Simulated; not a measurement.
# CrN2H4O2: results and run times by method

CrN2H4O2 has 9 atoms, and is taken here with a charge of −1 and with spin multiplicity 2. A run at the PBE0-D4/def2-TZVPD level (238 basis functions) needed 12 s, on 4 threads of an Intel Xeon 6975P-C (Granite Rapids), building on an earlier run. Every run below took under a minute.

Neighbour distances: Cr–O 1.55 Å, Cr–N 1.80 Å, N–H 1.02 Å. Single points, computed with an electronic-structure code. Settings: def2-TZVPD (238 functions); unrestricted; no search from other starts; started from an earlier run. Each run used 4 threads of an Intel Xeon 6975P-C (Granite Rapids).
- PBE-D4: 8.0 s; energy −1306.59137 hartree
- r²SCAN-D4: 11 s; energy −1306.92187 hartree
- PBE0-D4: 12 s; energy −1306.53561 hartree

No ratio to PBE-D4 is drawn for r²SCAN-D4 or PBE0-D4, because of a start from an earlier run. The highest filled level lies above zero in at least one run, where the extra charge is then held only by the finite basis.

The PBE0-D4 run was launched with `dft run in.yaml --threads 4 --pin off --events-out ev --progress --plain --max-ram 3916MiB`.

Times are wall-clock times, each measured once on a host shared with other jobs, which makes it rough. The program was a development build of December 2026, and later builds may differ in speed. The results hold for the settings shown, and need not be converged.
